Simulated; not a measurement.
# C3H6Mg at 2 levels of theory: results, times and hardware

C3H6Mg (SMILES [MgH][CH]1CC1) has 10 atoms, and is taken here as neutral and with spin multiplicity 1. A run at the r²SCAN-D4/def2-SVP level (90 basis functions) finished in 1.3 s, on 2 threads of an Intel Xeon Platinum 8259CL (Cascade Lake). Every run below took under ten seconds.

Neighbour distances: Mg–C 2.06 Å, C–C 1.49 to 1.50 Å, Mg–H 1.66 Å, C–H 1.08 to 1.09 Å. Single points, computed with an electronic-structure code. Each one ran with 2 threads of an Intel Xeon Platinum 8259CL (Cascade Lake).

| Method | Basis | Energy (hartree) | Wall time | Notes |
| --- | --- | --- | --- | --- |
| r²SCAN-D4 | def2-SVP (90 functions) | −317.66590 | 1.3 s | no search from other starts |
| HF | STO-3G (30 functions) | −312.74145 | 0.16 s |  |

No ratio is drawn from the two times, since the runs differ in settings.

The r²SCAN-D4/def2-SVP run was launched with `dft run input.yaml --threads 2 --pin off --max-ram 4350MiB --events-out events.jsonl --progress --plain --runs-dir runs`.

Each time is the wall time of a single run on a host shared with other jobs, which makes it rough. The program was a development build of December 2026, and later builds may differ in speed. Unless noted, its times include a search for a lower state from other starts. The results hold for the settings shown, and need not be converged.
